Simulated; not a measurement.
# Timings for AsP3: PBE, PBE0 and more

AsP3 has 4 atoms, and is taken here with a charge of −1 and with spin multiplicity 2. A run at the PBE0-D4/def2-TZVPD level (183 basis functions) took 30 s, on 4 threads of an Arm Neoverse V1, building on an earlier run. Every run below took under a minute.

Neighbour distances: As–P 2.32 Å, P–P 2.22 Å. Single points, run with an electronic-structure code. Settings: def2-TZVPD (183 functions); unrestricted; no search from other starts; started from an earlier run. Hardware for each run: 4 threads of an Arm Neoverse V1.

| Method | Energy (hartree) | Wall time |
| --- | --- | --- |
| PBE-D4 | −3259.24867 | 11 s |
| r²SCAN-D4 | −3259.94647 | 36 s |
| PBE0-D4 | −3259.38007 | 30 s |

No ratio to PBE-D4 is drawn for r²SCAN-D4 or PBE0-D4, because of a start from an earlier run. The highest filled level lies above zero in at least one run, where the extra charge is then held only by the finite basis.

The PBE0-D4 run was launched with `dft run in.yaml --threads 4 --pin off --events-out ev --progress --plain --max-ram 3916MiB`.

Each time is the wall time of a single run on a host shared with other jobs, which makes it rough. The program was a development build of December 2026, and later builds may differ in speed. The results hold for the settings shown, and need not be converged.
